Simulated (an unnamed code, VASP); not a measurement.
# AgI at 6 levels of theory: results, times and hardware

The system is a crystal of composition AgI. A run at the HSE06 level (2 atoms, 6×6×6 k mesh) finished in 68 s in the unnamed code, on one NVIDIA H100 GPU and 2 threads of an AMD EPYC 7R13 (Zen 3).

Cell: 2 atoms, space group Fm-3m, edges of 4.362 Å, angles of 60°, 29.35 Å³ per atom. Single points with forces and stress, computed with the unnamed code. Settings: no spin polarisation.

| Method | Basis | k mesh | Gap (eV) | Pressure (GPa) | Wall time | Hardware | Notes |
| --- | --- | --- | --- | --- | --- | --- | --- |
| PBE | PAW, 420 eV | 6×6×6 | 0.73 | −0.1 | 1.1 s | 1 thread, Intel Xeon Platinum 8375C (Ice Lake) |  |
| r²SCAN | PAW, 500 eV | 8×8×8 | 1.25 | −0.8 | 5.5 s | 2 threads, Intel Xeon Platinum 8488C (Sapphire Rapids) | also bands on a path and band characters |
| HSE06 | PAW, 420 eV | 6×6×6 | 1.88 | −0.2 | 68 s | 1 × NVIDIA H100 + 2 threads, AMD EPYC 7R13 (Zen 3) | also bands on a path |
| PBE0 | PAW, 420 eV | 6×6×6 | 2.55 | −0.3 | 2.0 min | 1 × NVIDIA H100 + 2 threads, AMD EPYC 7R13 (Zen 3) | also bands on a path |

No ratio to PBE is drawn for r²SCAN, HSE06 or PBE0, since the runs differ in hardware and settings. From PBE to HSE06 the gap goes from 0.73 to 1.88 eV.

Another cell: 2 atoms, space group Fm-3m, edges of 4.331 Å, angles of 60°, 28.72 Å³ per atom. Single points, computed with VASP 6.6.1. Settings: no spin polarisation.

| Method | Basis | k mesh | Gap (eV) | Pressure (GPa) | Notes |
| --- | --- | --- | --- | --- | --- |
| PBE | PAW (Ag, I), 500 eV | 8×8×8 | 0.68 | 0.6 |  |
| r²SCAN | PAW (Ag, I), 550 eV | 6×6×6 | 1.15 | 0.0 | also fields on a grid |
| HF | PAW (Ag, I), 400 eV | 6×6×6 | 8.58 | 7.9 |  |
| PBE0 | PAW (Ag, I), 400 eV | 6×6×6 | 2.50 | 0.2 |  |

r²SCAN, HF and PBE0 include a first step with PBE.

Starting cell: 2 atoms, space group Fm-3m, edges of 4.356 Å, angles of 60°, 29.22 Å³ per atom. Relaxations of cell and atoms, computed with the unnamed code. Settings: a 6×6×6 k mesh; no spin polarisation. Hardware for each run: 2 threads of an Arm Neoverse N1.

| Method | Basis | Relaxed volume (Å³/atom) | Gap (eV) | Wall time | Notes |
| --- | --- | --- | --- | --- | --- |
| PBEsol | PAW, 420 eV | 26.83 | 0.38 | 5.0 s |  |
| r²SCAN | PAW, 500 eV | 28.72 | 1.19 | 10 s | also fields on a grid |

No cost ratio is given, since the runs differ in settings.

Starting cell: 2 atoms, space group Fm-3m, edges of 4.331 Å, angles of 60°, 28.72 Å³ per atom. Relaxation of cell and atoms, run with VASP 6.6.1. Settings: plane waves to 500 eV with PAW (Ag, I); a 4×4×4 k mesh; no spin polarisation. HSE06 result: relaxed volume 29.33 Å³/atom, gap 1.88 eV.

HSE06 includes a first relaxation with PBE.

Each step of the HSE06 (VASP) run was launched with `mpirun -np 1 vasp_std > vasp.out`.

Times are wall-clock times, each measured once on a shared host, where other jobs can slow it. Other jobs may have used the GPU too. The unnamed code was a development build of December 2026, and later builds may differ in speed. Gaps are read on the k mesh, which can miss the band edges. The results hold for the settings shown, and need not be converged.
